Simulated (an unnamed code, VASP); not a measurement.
# What r²SCAN cost for Rb2ZrO3

The system is a crystal of composition Rb2ZrO3. A relaxation of cell and atoms at the r²SCAN+rVV10 level (12 atoms, 4×4×4 k mesh) finished in 21 s in the unnamed code, on one NVIDIA H100 GPU and 2 threads of an AMD EPYC 7R13 (Zen 3).

Starting cell: 12 atoms, space group Cmc2_1, edges of 6.488, 6.488 and 5.871 Å, angles of 90°, 90° and 68.6°, 19.17 Å³ per atom. Relaxation of cell and atoms, computed with the unnamed code. Settings: plane waves to 500 eV with PAW; a 4×4×4 k mesh; no spin polarisation. r²SCAN+rVV10 took 21 s on one NVIDIA H100 GPU and 2 threads of an AMD EPYC 7R13 (Zen 3). Result: relaxed volume 19.19 Å³/atom, gap 4.27 eV.

The cell is the same as at the start above. Single point with forces, stress and fields on a grid, run with VASP 6.6.1. Settings: plane waves to 600 eV with PAW (O, Rb_sv, Zr_sv); a 4×4×4 k mesh; no spin polarisation; PBEsol. Result: gap 3.64 eV, pressure 0.2 GPa, largest force 0.101 eV/Å.

Times are wall-clock times, each measured once on a shared host, where other jobs can slow it. Other jobs may have used the GPU too. The unnamed code was a development build of December 2026, and later builds may differ in speed. Gaps are read on the k mesh, which can miss the band edges. Results belong to these settings; their convergence is not shown here.
